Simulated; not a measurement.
# How long does CCSD(T) take for Pd2Se3?

Pd2Se3 has 5 atoms, and is taken here as neutral and with spin multiplicity 1. A run at the CCSD(T)/def2-SVP level (158 basis functions) needed 8.1 min, on 4 threads of an Arm Neoverse N1, building on an earlier run. Every run below took under ten minutes.

Neighbour distances: Pd–Pd 3.04 Å, Pd–Se 2.34 to 2.49 Å, Se–Se 2.39 Å. Single points, computed with an electronic-structure code. Settings: no search from other starts. Hardware for each run: 4 threads of an Arm Neoverse N1.

| Method | Basis | Energy (hartree) | Correlation energy (hartree) | HOMO–LUMO gap (eV) | Dipole (D) | Wall time | Notes |
| --- | --- | --- | --- | --- | --- | --- | --- |
| LDA | def2-TZVP (224 functions) | −7449.97647 | – | 0.23 | – | 4.3 s | core potential; started from an earlier run |
| PBE-D4 | def2-TZVP (224 functions) | −7459.61465 | – | 0.27 | 1.39 | 10 s | core potential; started from an earlier run; also forces |
| r²SCAN-D4 | def2-TZVP (224 functions) | −7460.68264 | – | 0.38 | – | 17 s | core potential; started from an earlier run |
| HF | STO-3G (108 functions) | −16899.43866 | – | 8.28 | – | 7.0 s |  |
| LC-ωPBE | def2-TZVP (224 functions) | −7459.57972 | – | 5.87 | – | 31 s | core potential; started from an earlier run |
| PBE0-D4 | def2-TZVP (224 functions) | −7459.73353 | – | 1.80 | – | 24 s | core potential; started from an earlier run |
| r²SCANh-D4 | def2-TZVP (224 functions) | −7460.61830 | – | 0.97 | – | 26 s | core potential; started from an earlier run |
| MP2 | def2-TZVP (224 functions) | −7455.53115 | −1.91835 | – | – | 68 s | 27 frozen orbitals; core potential; started from an earlier run |
| CCSD(T) | def2-SVP (158 functions) | −7454.19719 | −1.54395 | – | – | 8.1 min | 27 frozen orbitals; core potential; started from an earlier run |

No ratio to PBE-D4/def2-TZVP is drawn for the higher levels, since the runs differ in settings.

The CCSD(T)/def2-SVP run was launched with `dft run in.yaml --threads 4 --pin off --events-out ev --progress --plain --max-ram 4787MiB`.

Each time is the wall time of a single run on a shared host, where other jobs can slow it. The times of the program are those of a development build of December 2026. Results belong to these settings; their convergence is not shown here.
